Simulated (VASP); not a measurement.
# How long does HSE06 take for CaMg7O8?

The system is a periodic cell of composition CaMg7O8. A run at the HSE06 level (64 atoms, 1×1×1 k mesh) finished in 19 min in VASP, with 1 MPI rank on an Intel Xeon (Emerald Rapids).

Cell: 64 atoms, space group P4/mmm, edges of 8.617 Å, angles of 90°, 10.00 Å³ per atom. Single points with forces and stress, run with VASP 6.6.1. Settings: plane waves to 520 eV with PAW (Ca_sv, Mg, O); no spin polarisation.

| Method | k mesh | Gap (eV) | Pressure (GPa) | Largest force (eV/Å) | Wall time | Hardware | Notes |
| --- | --- | --- | --- | --- | --- | --- | --- |
| PBEsol | 1×1×1 shifted | 5.07 | −0.3 | 0.046 | 20 min | 1 MPI rank, Intel Xeon Platinum 8175M (Skylake) | symmetry off |
| r²SCAN | 1×1×1 | 4.82 | −0.7 | 0.160 | 20 min | 1 MPI rank, Intel Xeon Platinum 8175M (Skylake) |  |
| HSE06 | 1×1×1 | 5.78 | −0.8 | 0.118 | 19 min | 1 MPI rank, Intel Xeon (Emerald Rapids) | PRECFOCK = Fast |

No ratio to PBEsol is drawn for r²SCAN or HSE06, since the runs differ in hardware or settings. The times of r²SCAN and HSE06 include a first step with PBE, which took 5.2 min and 3.4 min.

Each step of the HSE06 run was launched with `mpirun -np 1 vasp_gam > vasp.out`.

Each time is the wall time of a single run on a host shared with other jobs, which makes it rough. Gaps are read on the k mesh, which can miss the band edges. The 1×1×1 mesh is coarse, and a denser one would cost more. Results belong to these settings; their convergence is not shown here.
